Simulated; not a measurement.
# What HF and r²SCAN cost for GeSiH2O

GeSiH2O has 5 atoms, and is taken here with a charge of −1 and with spin multiplicity 2. A run at the r²SCAN-D4/def2-SVPD level (101 basis functions) finished in 6.6 s, on 2 threads of an Arm Neoverse V2.

Neighbour distances: Ge–Si 2.42 Å, Ge–O 1.97 Å, O–H 0.95 Å. No bond of normal length joins GeSiHO and H, which come within 2.22 Å. Single points, run with an electronic-structure code. Settings: unrestricted. Hardware for each run: 2 threads of an Arm Neoverse V2.
- r²SCAN-D4 (def2-SVPD, 101 functions; no search from other starts): 6.6 s; energy −2442.40198 hartree
- HF (STO-3G, 34 functions): 1.2 s; energy −2411.98894 hartree

No cost ratio is given, since the runs differ in settings. The highest filled level lies above zero in at least one run, where the extra charge is then held only by the finite basis. ⟨S²⟩ of the unrestricted determinant reaches 0.96, against 0.75 for a pure spin state.

The r²SCAN-D4/def2-SVPD run was launched with `dft run input.yaml --threads 2 --pin off --max-ram 4350MiB --events-out events.jsonl --progress --plain --runs-dir runs`.

Each time is the wall time of a single run on a host shared with other jobs, which makes it rough. The times of the program are those of a development build of December 2026. Unless noted, its times include a search for a lower state from other starts. The results hold for the settings shown, and need not be converged.
